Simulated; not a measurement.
BSiH3OCl2: results and run times by method

BSiH3OCl2 (SMILES ClBO[SiH2]Cl) has 8 atoms, and is taken here as neutral and with spin multiplicity 3, which need not be its ground state. A run at the PBE0/def2-TZVPD level (239 basis functions) finished in 34 s, on 2 threads of an Intel Xeon Platinum 8259CL (Cascade Lake).

Neighbour distances include: Si–Cl 2.05 Å, B–Cl 1.77 Å, Si–O 1.68 Å, B–O 1.34 Å. Single point, computed with an electronic-structure code. Settings: def2-TZVPD (239 functions); unrestricted. PBE0 took 34 s on 2 threads of an Intel Xeon Platinum 8259CL (Cascade Lake). Result: energy −1311.26338 hartree.

Another geometry was used too. Neighbour distances include: Si–Cl 2.00 Å, B–Cl 1.72 Å, Si–O 1.63 Å, B–O 1.31 Å. Single point, run with an electronic-structure code. Settings: def2-SVP (97 functions); unrestricted; no search from other starts. r²SCAN-D4 took 4.8 s on 2 threads of an Intel Xeon Platinum 8259CL (Cascade Lake). Result: energy −1311.12069 hartree.

The PBE0/def2-TZVPD run was launched with:
    dft run input.yaml --threads 2 --pin off --max-ram 5220MiB --events-out events.jsonl --progress --plain --runs-dir runs

Times are wall-clock times, each measured once on a shared host, where other jobs can slow it. The program was a development build of December 2026, and later builds may differ in speed. Unless noted, its times include a search for a lower state from other starts. The results hold for the settings shown, and need not be converged.
